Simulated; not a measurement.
# What PBE and PBE0 cost for C4H12O5W

C4H12O5W has 22 atoms, and is taken here as neutral and with spin multiplicity 3, which need not be its ground state. A run at the PBE0-D4/def2-TZVP level (391 basis functions) took 2.2 min, on 4 threads of an Arm Neoverse V2. Every run below took under five minutes.

Neighbour distances: W–O 1.72 to 1.93 Å, C–O 1.40 to 1.41 Å, C–H 1.11 to 1.12 Å. Single points, run with an electronic-structure code. Settings: def2-TZVP (391 functions); unrestricted; no search from other starts; core potential. Each run used 4 threads of an Arm Neoverse V2.

| Method | Energy (hartree) | Wall time | Notes |
| --- | --- | --- | --- |
| PBE-D4 | −602.59343 | 34 s | started from an earlier run |
| r²SCAN-D4 | −602.90231 | 68 s | started from an earlier run |
| PBE0-D4 | −602.51776 | 2.2 min |  |

No ratio to PBE-D4 is drawn for r²SCAN-D4 or PBE0-D4, because of different settings or a start from an earlier run.

The PBE0-D4 run was launched with `dft run in.yaml --threads 4 --pin off --events-out ev --progress --plain --max-ram 6963MiB`.

Times are wall-clock times, each measured once on a host shared with other jobs, which makes it rough. The times of the program are those of a development build of December 2026. Results belong to these settings; their convergence is not shown here.
